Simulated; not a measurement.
# CH7BO2Si at 3 levels of theory: results, times and hardware

CH7BO2Si (SMILES C[SiH2]OBO) has 12 atoms, and is taken here as neutral and with spin multiplicity 1. A run at the CCSD(T)/def2-SVP level (109 basis functions) needed 9.3 s, on 2 threads of an Arm Neoverse V1. Every run below took under ten seconds.

Neighbour distances include: Si–O 1.67 Å, Si–C 1.86 Å, B–O 1.36 Å, Si–H 1.49 to 1.50 Å. Single points, computed with an electronic-structure code. Each run used 2 threads of an Arm Neoverse V1.
- MP2 (def2-TZVPP, 264 functions; 9 frozen orbitals): 6.0 s; energy −506.43000 hartree, correlation energy −0.87491 hartree
- CCSD(T) (def2-SVP, 109 functions; 9 frozen orbitals): 9.3 s; energy −505.95140 hartree, correlation energy −0.76355 hartree

No ratio is drawn from the two times, since the runs differ in settings.

Another geometry was used too. Neighbour distances include: Si–O 1.62 Å, Si–C 1.89 Å, B–O 1.34 Å, Si–H 1.46 to 1.47 Å. Single point, run with an electronic-structure code. Settings: def2-SVP (109 functions); no search from other starts. r²SCAN-D4 took 1.9 s on 2 threads of an Arm Neoverse V1. Result: energy −506.84785 hartree.

The CCSD(T)/def2-SVP run was launched with `dft run input.yaml --threads 2 --pin off --max-ram 4350MiB --events-out events.jsonl --progress --plain --runs-dir runs`.

Each time is the wall time of a single run on a host shared with other jobs, which makes it rough. The times of the program are those of a development build of December 2026. Unless noted, its times include a search for a lower state from other starts. Results belong to these settings; their convergence is not shown here.
